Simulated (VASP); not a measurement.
# Timings for Pb: PBE, r²SCAN and more

The system is a crystal of composition Pb. A relaxation of cell and atoms at the r²SCAN level (4 atoms, 4×4×4 k mesh) finished in 36 min in VASP, with 1 MPI rank on an Intel Xeon 6975P-C (Granite Rapids).

Starting cell: 4 atoms, space group Cmce, edges of 5.277, 5.277 and 5.370 Å, angles of 90°, 90° and 118.9°, 32.72 Å³ per atom. Relaxations of cell and atoms, run with VASP 6.6.1. Settings: a 4×4×4 k mesh; no spin polarisation.
- PBE (plane waves to 600 eV with PAW (Pb_d)): 8.2 min with 1 MPI rank on an AMD EPYC 9R45 (Zen 5); relaxed volume 37.62 Å³/atom, no gap
- PBEsol (plane waves to 600 eV with PAW (Pb_d)): 5.3 min with 1 MPI rank on an Intel Xeon 6975P-C (Granite Rapids); relaxed volume 35.28 Å³/atom, no gap
- r²SCAN (plane waves to 550 eV with PAW (Pb_d)): 36 min with 1 MPI rank on an Intel Xeon 6975P-C (Granite Rapids); relaxed volume 36.35 Å³/atom, no gap

No ratio to PBE is drawn for r²SCAN, since the runs differ in hardware and settings. The time of r²SCAN includes a first relaxation with PBE, which took 15 min.

Each step of the r²SCAN run was launched with `mpirun -np 1 vasp_std > vasp.out`.

Each time is the wall time of a single run on a shared host, where other jobs can slow it. The results hold for the settings shown, and need not be converged.
